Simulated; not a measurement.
# What PBE and CCSD(T) cost for CH6N2Si

CH6N2Si (SMILES C#N.N[SiH3]) has 10 atoms, and is taken here as neutral and with spin multiplicity 1. A run at the CCSD(T)/def2-TZVPPD level (261 basis functions) needed 84 s, on 4 threads of an Intel Xeon Platinum 8259CL (Cascade Lake).

Neighbour distances include: Si–N 1.74 Å, C–N 1.15 Å, Si–H 1.48 to 1.49 Å, N–H 1.01 Å. No bond of normal length joins CHN and SiNH5, which come within 2.12 Å. Single points, computed with an electronic-structure code. Hardware for each run: 4 threads of an Intel Xeon Platinum 8259CL (Cascade Lake).

| Method | Basis | Energy (hartree) | Correlation energy (hartree) | HOMO–LUMO gap (eV) | Wall time | Notes |
| --- | --- | --- | --- | --- | --- | --- |
| BLYP-D4 | def2-TZVPPD (261 functions) | −440.73330 | – | – | 3.4 s |  |
| PBE-D4 | def2-TZVPPD (261 functions) | −440.43263 | – | – | 2.9 s |  |
| B97M-V | def2-TZVPPD (261 functions) | −440.67582 | – | – | 8.5 s |  |
| r²SCAN-D4 | def2-TZVPPD (261 functions) | −440.65360 | – | – | 4.2 s |  |
| HF | STO-3G (30 functions) | −433.93260 | – | – | 0.15 s |  |
| HSE06-D4 | def2-TZVPPD (261 functions) | −440.45236 | – | – | 4.3 s |  |
| PBE0-D4 | def2-TZVPPD (261 functions) | −440.46759 | – | 7.86 | 4.2 s |  |
| ωB97M-V | def2-TZVPPD (261 functions) | −440.68590 | – | – | 11 s |  |
| B2PLYP | def2-TZVPPD (261 functions) | −440.53540 | – | – | 7.5 s | 8 frozen orbitals |
| MP2 | def2-QZVPPD (463 functions) | −440.03009 | −0.74683 | – | 26 s | 8 frozen orbitals |
| CCSD(T) | def2-TZVPPD (261 functions) | −440.03504 | −0.76722 | – | 84 s | 8 frozen orbitals |

On like hardware and at like settings, ωB97M-V/def2-TZVPPD took about 3.7 times as long as PBE-D4/def2-TZVPPD, B2PLYP/def2-TZVPPD about 2.6 times and CCSD(T)/def2-TZVPPD about 29 times. No ratio to PBE-D4/def2-TZVPPD is drawn for MP2/def2-QZVPPD, since the runs differ in settings.

The CCSD(T)/def2-TZVPPD run was launched with `dft run in.yaml --threads 4 --pin off --events-out ev --progress --plain --max-ram 9574MiB`.

Each time is the wall time of a single run on a shared host, where other jobs can slow it. The times of the program are those of a development build of December 2026. Unless noted, its times include a search for a lower state from other starts. Results belong to these settings; their convergence is not shown here.
